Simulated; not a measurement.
# What PBE and MP2 cost for Zn3S3

Zn3S3 has 6 atoms, and is taken here with a charge of −1 and with spin multiplicity 2. A run at the MP2/def2-TZVPD level (291 basis functions) finished in 24 s, on 4 threads of an Arm Neoverse V2, building on an earlier run. Every run below took under five minutes.

Neighbour distances: Zn–S 2.12 to 2.30 Å. Single points, computed with an electronic-structure code. Settings: def2-TZVPD (291 functions); unrestricted; no search from other starts; started from an earlier run. Each one ran with 4 threads of an Arm Neoverse V2.

| Method | Energy (hartree) | Correlation energy (hartree) | Wall time | Notes |
| --- | --- | --- | --- | --- |
| PBE-D4 | −6531.73946 | – | 35 s | also forces |
| r²SCAN-D4 | −6532.91578 | – | 98 s |  |
| PBE0-D4 | −6531.87346 | – | 59 s |  |
| r²SCAN0-D4 | −6532.78112 | – | 61 s |  |
| r²SCANh-D4 | −6532.85940 | – | 2.0 min |  |
| MP2 | −6528.00664 | −1.75445 | 24 s | 42 frozen orbitals |

No ratio to PBE-D4 is drawn for the higher levels, since the runs differ in settings.

The MP2 run was launched with `dft run in.yaml --threads 4 --pin off --events-out ev --progress --plain --max-ram 4787MiB`.

Times are wall-clock times, each measured once on a host shared with other jobs, which makes it rough. The program was a development build of December 2026, and later builds may differ in speed. The results hold for the settings shown, and need not be converged.
